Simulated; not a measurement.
# The cost of calculations on CHCl2Si

CHCl2Si (SMILES ClC=[Si-]Cl) has 5 atoms, and is taken here with a charge of −1 and with spin multiplicity 3, which need not be its ground state. A run at the PBE0/def2-TZVPD level (181 basis functions) took 16 s, on 1 thread of an Intel Xeon 6975P-C (Granite Rapids). Every run below took under a minute.

Neighbour distances: Si–Cl 2.27 Å, C–Cl 1.80 Å, Si–C 1.77 Å, C–H 1.10 Å. Single point, run with an electronic-structure code. Settings: def2-TZVPD (181 functions); unrestricted. PBE0 took 16 s on 1 thread of an Intel Xeon 6975P-C (Granite Rapids). Result: energy −1248.15139 hartree.

Another geometry was used too. Neighbour distances: Si–Cl 2.29 Å, C–Cl 1.80 Å, Si–C 1.77 Å, C–H 1.09 Å. Single point, computed with an electronic-structure code. Settings: def2-SVPD (106 functions); unrestricted; no search from other starts. r²SCAN-D4 took 3.9 s on 1 thread of an Intel Xeon 6975P-C (Granite Rapids). Result: energy −1248.06665 hartree.

The highest filled level lies above zero in at least one run, where the extra charge is then held only by the finite basis.

The PBE0/def2-TZVPD run was launched with `dft run input.yaml --threads 1 --pin off --max-ram 2610MiB --events-out events.jsonl --progress --plain --runs-dir runs`.

Times are wall-clock times, each measured once on a shared host, where other jobs can slow it. The program was a development build of December 2026, and later builds may differ in speed. Unless noted, its times include a search for a lower state from other starts. The results hold for the settings shown, and need not be converged.
